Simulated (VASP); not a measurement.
# How long does r²SCAN take for Ni?

The system is a crystal of composition Ni. A relaxation of cell and atoms at the r²SCAN level (3 atoms, 6×6×6 k mesh) took 11 min in VASP, with 1 MPI rank on an AMD EPYC (Zen 5).

Starting cell: 3 atoms, space group P6/mmm, edges of 4.113, 4.113 and 2.521 Å, angles of 90°, 90° and 120°, 12.31 Å³ per atom. Relaxations of cell and atoms, run with VASP 6.6.1. Further output: populations. Settings: plane waves to 600 eV with PAW (Ni); a 6×6×6 k mesh; spin-polarised.

| Method | Relaxed volume (Å³/atom) | Gap (eV) | Net moment (μB) | Wall time | Hardware |
| --- | --- | --- | --- | --- | --- |
| PBE | 11.10 | none | 1.92 | 3.4 min | 1 MPI rank, Intel Xeon Platinum 8259CL (Cascade Lake) |
| PBEsol | 10.57 | none | 1.87 | 3.2 min | 1 MPI rank, AMD EPYC (Zen 5) |
| r²SCAN | 10.75 | none | 2.26 | 11 min | 1 MPI rank, AMD EPYC (Zen 5) |

No ratio to PBE is drawn for r²SCAN, since the runs differ in hardware and settings. The cell relaxes to 10.75 Å³ per atom with r²SCAN, against 11.10 with PBE. The time of r²SCAN includes a first step with PBE, which took 33 s.

Each step of the r²SCAN run was launched with `mpirun -np 1 vasp_std > vasp.out`.

Times are wall-clock times, each measured once on a host shared with other jobs, which makes it rough. The results hold for the settings shown, and need not be converged.
